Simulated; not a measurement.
Li8: results and run times by method

Li8 has 8 atoms, and is taken here with a charge of −1 and with spin multiplicity 2. A run at the RPA@PBE/def2-TZVPD level (136 basis functions) finished in 4.4 s, on 4 threads of an Arm Neoverse V2, building on an earlier run. Every run below took under a minute.

Neighbour distances: Li–Li 2.86 to 3.12 Å. Single points, run with an electronic-structure code. Settings: def2-TZVPD (136 functions); unrestricted; no search from other starts; started from an earlier run. Hardware for each run: 4 threads of an Arm Neoverse V2.

Method    Energy (hartree)  Correlation energy (hartree)  Wall time  Notes
PBE       −60.00617         –                             2.1 s
B97M-V    −60.37955         –                             8.5 s
r²SCAN    −60.13607         –                             14 s
HF        −59.57844         –                             2.1 s
BHLYP     −60.12568         –                             6.0 s
HSE06     −60.02654         –                             3.2 s
ωB97M-V   −60.06849         –                             13 s
PBE-QIDH  −60.03881         –                             24 s       no frozen orbitals
MP2       −59.91653         −0.33809                      2.1 s      no frozen orbitals
RPA@PBE   −60.34362         −0.80143                      4.4 s      no frozen orbitals

No ratio to PBE is drawn for the higher levels, because of a start from an earlier run. The highest filled level lies above zero in at least one run, where the extra charge is then held only by the finite basis. ⟨S²⟩ of the unrestricted determinant reaches 2.32, against 0.75 for a pure spin state.

The RPA@PBE run was launched with:
    dft run in.yaml --threads 4 --pin off --events-out ev --progress --plain --max-ram 3916MiB

Each time is the wall time of a single run on a shared host, where other jobs can slow it. The times of the program are those of a development build of December 2026. Results belong to these settings; their convergence is not shown here.
